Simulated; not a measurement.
# GeSi3H10O at 3 levels of theory: results, times and hardware

GeSi3H10O (SMILES O[SiH]([GeH3])[SiH2][SiH3]) has 15 atoms, and is taken here as neutral and with spin multiplicity 1. A run at the CCSD(T)/def2-SVP level (150 basis functions) finished in 82 s, on 2 threads of an Arm Neoverse N1. Every run below took under five minutes.

Neighbour distances include: Ge–Si 2.38 Å, Si–Si 2.35 Å, Si–O 1.68 Å, Ge–H 1.54 Å. Single points, computed with an electronic-structure code. Each run used 2 threads of an Arm Neoverse N1.
- MP2 (def2-TZVPP, 345 functions; 25 frozen orbitals): 32 s; energy −3023.83692 hartree, correlation energy −0.88457 hartree
- CCSD(T) (def2-SVP, 150 functions; 25 frozen orbitals): 82 s; energy −3023.09838 hartree, correlation energy −0.82105 hartree

No ratio is drawn from the two times, since the runs differ in settings.

Another geometry was used too. Neighbour distances include: Ge–Si 2.35 Å, Si–Si 2.31 to 2.32 Å, Si–O 1.64 Å, Ge–H 1.50 to 1.51 Å. Single point, computed with an electronic-structure code. Settings: def2-SVP (150 functions); no search from other starts. r²SCAN-D4 took 7.2 s on 2 threads of an Arm Neoverse N1. Result: energy −3026.01725 hartree, HOMO–LUMO gap 5.24 eV.

The CCSD(T)/def2-SVP run was launched with `dft run input.yaml --threads 2 --pin off --max-ram 5220MiB --events-out events.jsonl --progress --plain --runs-dir runs`.

Times are wall-clock times, each measured once on a shared host, where other jobs can slow it. The program was a development build of December 2026, and later builds may differ in speed. Unless noted, its times include a search for a lower state from other starts. The results hold for the settings shown, and need not be converged.
